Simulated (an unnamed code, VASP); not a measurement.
# The cost of calculations on Sn3SbAs3

The system is a crystal of composition Sn3SbAs3. A relaxation of cell and atoms at the r²SCAN+rVV10 level (7 atoms, 4×4×4 k mesh) took 18 min in VASP, with 1 MPI rank on an Intel Xeon.

Starting cell: 7 atoms, space group Pm-3m, edges of 5.720 Å, angles of 90°, 26.73 Å³ per atom. Relaxation of cell and atoms, run with VASP 6.6.1. Settings: plane waves to 550 eV with PAW (As, Sb, Sn_d); a 4×4×4 k mesh; no spin polarisation. r²SCAN+rVV10 took 18 min with 1 MPI rank on an Intel Xeon. Result: relaxed volume 26.95 Å³/atom, no gap.

The time of r²SCAN+rVV10 includes a first relaxation with PBE, which took 4.0 min.

Starting cell: 7 atoms, space group Pm-3m, edges of 5.834 Å, angles of 90°, 28.37 Å³ per atom. Relaxation of cell and atoms, run with the unnamed code. Settings: plane waves to 420 eV with PAW; a 4×4×4 k mesh; no spin polarisation; PBEsol. Result: relaxed volume 26.73 Å³/atom, no gap.

Each step of the r²SCAN+rVV10 run was launched with `mpirun -np 1 vasp_std > vasp.out`.

Each time is the wall time of a single run on a host shared with other jobs, which makes it rough. Results belong to these settings; their convergence is not shown here.
